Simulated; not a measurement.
What PBE and PBEsol0 cost for FeAgO2

The system is a crystal of composition FeAgO2. A run at the PBEsol0 level (4 atoms, 5×5×5 k mesh) needed 5.3 min, on 2 threads of an AMD EPYC 9R45 (Zen 5). Every run below took under ten minutes.

Cell: 4 atoms, space group R-3m, edges of 6.440 Å, angles of 27.3°, 12.39 Å³ per atom. Single points with forces and stress, computed with an electronic-structure code. Settings: plane waves to 420 eV with PAW; spin-polarised.

Method   k mesh    Gap (eV)  Pressure (GPa)  Largest force (eV/Å)  Net moment (μB)  Wall time  Hardware                          Notes
PBE      18×18×18  none      4.1             0.060                 4.78             3.6 min    1 thread, Arm Neoverse V2         also populations and analysis of states
PBEsol   21×21×21  none      −3.8            0.030                 4.57             4.6 min    1 thread, Arm Neoverse V1         also populations
PBEsol0  5×5×5     2.84      −4.3            0.265                 5.00             5.3 min    2 threads, AMD EPYC 9R45 (Zen 5)  also bands on a path

No ratio to PBE is drawn for PBEsol0, since the runs differ in hardware and settings.

The PBEsol0 run was launched with:
    dft run input.yaml --threads 2 --pin off --max-ram 5632MiB --backend cpu --events-out ev --progress --plain --runs-dir out

Times are wall-clock times, each measured once on a host shared with other jobs, which makes it rough. The program was a development build of December 2026, and later builds may differ in speed. With spin, its times can include a search for a lower state. Gaps are read on the k mesh, which can miss the band edges. Some runs may not have reached the lowest state. The results hold for the settings shown, and need not be converged.
